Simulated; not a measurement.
SiCl3: results and run times by method

SiCl3 has 4 atoms, and is taken here with a charge of +1 and with spin multiplicity 1. A run at the CCSD(T)/def2-TZVPP level (168 basis functions) finished in 28 s, on 2 threads of an Arm Neoverse V1. Every run below took under a minute.

Neighbour distances: Cl–Cl 1.98 Å, Si–Cl 1.99 to 2.50 Å. Single points, computed with an electronic-structure code. Settings: def2-TZVPP (168 functions). Each run used 2 threads of an Arm Neoverse V1.

Method     Energy (hartree)  Correlation energy (hartree)  HOMO–LUMO gap (eV)  Wall time  Notes
PBE-D4     −1669.13748       –                             –                   1.8 s
r²SCAN-D4  −1669.70842       –                             –                   4.3 s
B3LYP-D4   −1669.90086       –                             –                   2.6 s
PBE0-D4    −1669.25880       –                             5.28                3.0 s
ωB97M-V    −1669.75442       –                             –                   9.0 s
CCSD(T)    −1667.91524       −0.74031                      –                   28 s       20 frozen orbitals

At the same numerical settings on the same kind of machine, r²SCAN-D4 took about 2.4 times as long as PBE-D4, ωB97M-V about 5.1 times and CCSD(T) about 16 times.

The CCSD(T) run was launched with:
    dft run in.yaml --threads 2 --pin off --events-out ev --progress --plain --max-ram 4352MiB

Each time is the wall time of a single run on a shared host, where other jobs can slow it. The times of the program are those of a development build of December 2026. Unless noted, its times include a search for a lower state from other starts. The results hold for the settings shown, and need not be converged.
